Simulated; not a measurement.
What HF and r²SCAN cost for LiGeNHOCl

LiGeNHOCl has 6 atoms, and is taken here as neutral and with spin multiplicity 1. A run at the r²SCAN-D4/def2-SVP level (92 basis functions) finished in 3.3 s, on 1 thread of an Arm Neoverse V1. Every run below took under ten seconds.

Neighbour distances include: Ge–Cl 2.19 Å, Ge–N 1.79 Å, N–O 1.41 Å, Li–O 1.54 Å. Single points, run with an electronic-structure code. Hardware for each run: 1 thread of an Arm Neoverse V1.

Method     Basis                    Energy (hartree)  Wall time  Notes
r²SCAN-D4  def2-SVP (92 functions)  −2674.72370       3.3 s      no search from other starts
HF         STO-3G (43 functions)    −2641.89972       0.64 s

No cost ratio is given, since the runs differ in settings.

The r²SCAN-D4/def2-SVP run was launched with:
    dft run input.yaml --threads 1 --pin off --max-ram 2610MiB --events-out events.jsonl --progress --plain --runs-dir runs

Each time is the wall time of a single run on a host shared with other jobs, which makes it rough. The program was a development build of December 2026, and later builds may differ in speed. Unless noted, its times include a search for a lower state from other starts. Results belong to these settings; their convergence is not shown here.
